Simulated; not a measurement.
AgGaS2: results and run times by method

The system is a crystal of composition AgGaS2. A run at the HSE06 level (8 atoms, 4×4×4 k mesh) needed 86 s, on 4 threads of an Intel Xeon 6975P-C (Granite Rapids). Every run below took under five minutes.

Cell: 8 atoms, space group I-42d, edges of 6.601 Å, angles of 128.3°, 128.3° and 76.1°, 21.52 Å³ per atom. Single points with forces, stress and bands on a path, run with an electronic-structure code. Settings: no spin polarisation. Each one ran with 4 threads of an Intel Xeon 6975P-C (Granite Rapids).

Method  Basis        k mesh  Gap (eV)  Pressure (GPa)  Largest force (eV/Å)  Wall time  Notes
PBE     PAW, 420 eV  6×6×6   1.09      2.0             0.228                 6.5 s      also fields on a grid
r²SCAN  PAW, 500 eV  6×6×6   1.57      0.0             0.001                 7.1 s
HF      PAW, 420 eV  4×4×4   9.08      6.9             0.820                 1.8 min
HSE06   PAW, 420 eV  4×4×4   2.25      0.7             0.046                 86 s
PBE0    PAW, 420 eV  4×4×4   2.91      0.5             0.065                 91 s

With matching settings and hardware, PBE0 took about 0.86 times as long as HF. A ratio under one can come from fewer iterations or a quieter host.

Starting cell: 8 atoms, space group I-42d, edges of 6.703 Å, angles of 129°, 129° and 75°, 22.12 Å³ per atom. Relaxations of cell and atoms, computed with an electronic-structure code. Settings: a 6×6×6 k mesh; no spin polarisation. Hardware for each run: 4 threads of an Intel Xeon 6975P-C (Granite Rapids).

Method  Basis        Relaxed volume (Å³/atom)  Gap (eV)  Wall time
LDA     PAW, 420 eV  20.27                     0.92      14 s
r²SCAN  PAW, 500 eV  21.52                     1.57      30 s

No cost ratio is given, since the runs differ in settings.

The HSE06 run was launched with:
    dft run input.yaml --threads 4 --pin off --max-ram 7372MiB --backend cpu --events-out ev --progress --plain --runs-dir out

Times are wall-clock times, each measured once on a shared host, where other jobs can slow it. The program was a development build of December 2026, and later builds may differ in speed. Gaps are read on the k mesh, which can miss the band edges. Results belong to these settings; their convergence is not shown here.
